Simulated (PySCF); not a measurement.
C5H2F4N2 at 2 levels of theory: results, times and hardware

C5H2F4N2 (SMILES Fc1ccnc(C(F)(F)F)n1) has 13 atoms, and is taken here as neutral and with spin multiplicity 1. An NMR calculation at the PBE0/ANO-RCC-VDZP level (164 basis functions) needed 40 s in PySCF, on 1 thread of an AMD EPYC 7R43 (Zen 3). Every run below took under a minute.

Neighbour distances: C–F 1.32 to 1.34 Å, C–N 1.32 to 1.33 Å, C–C 1.39 to 1.52 Å, C–H 1.08 Å. NMR calculations, run with PySCF 2.14.0 (with in-house routines). Settings: density fitting. Each one ran with 1 thread of an AMD EPYC 7R43 (Zen 3).

Method     Basis                         Mean C shielding (ppm)  Mean H shielding (ppm)  HOMO–LUMO gap (eV)  Wall time  Notes
BHandHLYP  IGLO-II (254 functions)       38.6                    24.22                   9.06                34 s       also field gradients
PBE0       ANO-RCC-VDZP (164 functions)  41.6                    23.45                   6.48                40 s

No ratio is drawn from the two times, since the runs differ in settings.

Each time is the wall time of a single run on a host shared with other jobs, which makes it rough. The results hold for the settings shown, and need not be converged.
